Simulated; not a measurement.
# What PBE and CCSD(T) cost for Cs3H2

Cs3H2 has 5 atoms, and is taken here as neutral and with spin multiplicity 2. A run at the CCSD(T)/def2-TZVPD level (114 basis functions) took 34 s, on 4 threads of an Arm Neoverse V2, building on an earlier run.

Neighbour distances: Cs–Cs 4.31 to 5.44 Å, Cs–H 2.67 to 2.89 Å. Single points, run with an electronic-structure code. Settings: unrestricted; no search from other starts; core potential; started from an earlier run. Hardware for each run: 4 threads of an Arm Neoverse V2.

| Method | Basis | Energy (hartree) | Correlation energy (hartree) | Dipole (D) | Wall time | Notes |
| --- | --- | --- | --- | --- | --- | --- |
| PBE-D4 | def2-TZVP (99 functions) | −61.64666 | – | 4.15 | 2.7 s | also forces |
| B97M-V | def2-TZVP (99 functions) | −61.67556 | – | – | 15 s |  |
| r²SCAN-D4 | def2-TZVP (99 functions) | −61.65123 | – | – | 5.5 s |  |
| BHLYP-D4 | def2-TZVP (99 functions) | −61.45781 | – | – | 2.5 s |  |
| HSE06-D4 | def2-TZVP (99 functions) | −61.62041 | – | – | 2.7 s |  |
| ωB97X-V | def2-TZVP (99 functions) | −61.58557 | – | – | 11 s |  |
| PBE-QIDH | def2-TZVP (99 functions) | −61.42436 | – | – | 3.3 s | no frozen orbitals |
| MP2 | def2-TZVP (99 functions) | −61.03662 | −0.34688 | – | 0.50 s | no frozen orbitals |
| RPA@PBE | def2-TZVP (99 functions) | −61.24778 | −0.57787 | – | 2.7 s | no frozen orbitals |
| CCSD(T) | def2-TZVPD (114 functions) | −61.09150 | −0.40033 | – | 34 s | no frozen orbitals |

No ratio to PBE-D4/def2-TZVP is drawn for the higher levels, since the runs differ in settings.

The CCSD(T)/def2-TZVPD run was launched with `dft run in.yaml --threads 4 --pin off --events-out ev --progress --plain --max-ram 3916MiB`.

Times are wall-clock times, each measured once on a shared host, where other jobs can slow it. The program was a development build of December 2026, and later builds may differ in speed. Results belong to these settings; their convergence is not shown here.
